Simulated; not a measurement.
# C4H9AlS: results and run times by method

C4H9AlS has 15 atoms, and is taken here as neutral and with spin multiplicity 1. A run at the CCSD(T)/def2-SVP level (137 basis functions) finished in 23 s, on 2 threads of an Intel Xeon Platinum 8259CL (Cascade Lake). Every run below took under a minute.

Neighbour distances include: Al–S 2.62 Å, C–S 1.89 Å, Al–C 1.95 to 1.96 Å, C–C 1.34 Å. Single points, computed with an electronic-structure code. Hardware for each run: 2 threads of an Intel Xeon Platinum 8259CL (Cascade Lake).

| Method | Basis | Energy (hartree) | Correlation energy (hartree) | Wall time | Notes |
| --- | --- | --- | --- | --- | --- |
| MP2 | def2-TZVPP (334 functions) | −797.16147 | −0.93544 | 17 s | 14 frozen orbitals |
| CCSD(T) | def2-SVP (137 functions) | −796.68178 | −0.85227 | 23 s | 14 frozen orbitals |

No cost ratio is given, since the runs differ in settings.

Another geometry was used too. Neighbour distances include: Al–S 2.51 Å, C–S 1.88 Å, Al–C 1.98 to 2.01 Å, C–C 1.33 Å. Single point, computed with an electronic-structure code. Settings: def2-SVP (137 functions); no search from other starts. r²SCAN-D4 took 3.3 s on 2 threads of an Intel Xeon Platinum 8259CL (Cascade Lake). Result: energy −797.97628 hartree, HOMO–LUMO gap 4.92 eV.

The CCSD(T)/def2-SVP run was launched with `dft run input.yaml --threads 2 --pin off --max-ram 5220MiB --events-out events.jsonl --progress --plain --runs-dir runs`.

Times are wall-clock times, each measured once on a shared host, where other jobs can slow it. The program was a development build of December 2026, and later builds may differ in speed. Unless noted, its times include a search for a lower state from other starts. Results belong to these settings; their convergence is not shown here.
